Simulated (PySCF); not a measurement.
# C8H4ClF13 at 2 levels of theory: results, times and hardware

C8H4ClF13 (SMILES CC(F)(Cl)C(F)(F)C(F)(C(F)(F)F)C(F)(F)C(F)(F)C(F)F) has 26 atoms, and is taken here as neutral and with spin multiplicity 1. A run at the PBE0/6-31G* level (320 basis functions) finished in 59 s in PySCF, on 1 thread of an Intel Xeon 6975P-C (Granite Rapids).

Neighbour distances: C–Cl 1.79 Å, C–F 1.33 to 1.36 Å, C–C 1.52 to 1.57 Å, C–H 1.09 to 1.10 Å. NMR calculation with field gradients and fields on a grid, computed with PySCF 2.14.0 (with in-house routines). Settings: 6-31G* (320 functions); density fitting. WP04 took 2.6 min on 1 thread of an Intel Xeon 6975P-C (Granite Rapids). Result: mean C shielding 83.3 ppm, mean H shielding 29.63 ppm, HOMO–LUMO gap 7.80 eV.

The geometry is the same as above. Single point, computed with PySCF 2.14.0 (with in-house routines). Settings: 6-31G* (320 functions); density fitting. PBE0 took 59 s on 1 thread of an Intel Xeon 6975P-C (Granite Rapids). Result: energy −2063.62547 hartree, HOMO–LUMO gap 9.07 eV, dipole 3.00 D.

Times are wall-clock times, each measured once on a shared host, where other jobs can slow it. Results belong to these settings; their convergence is not shown here.
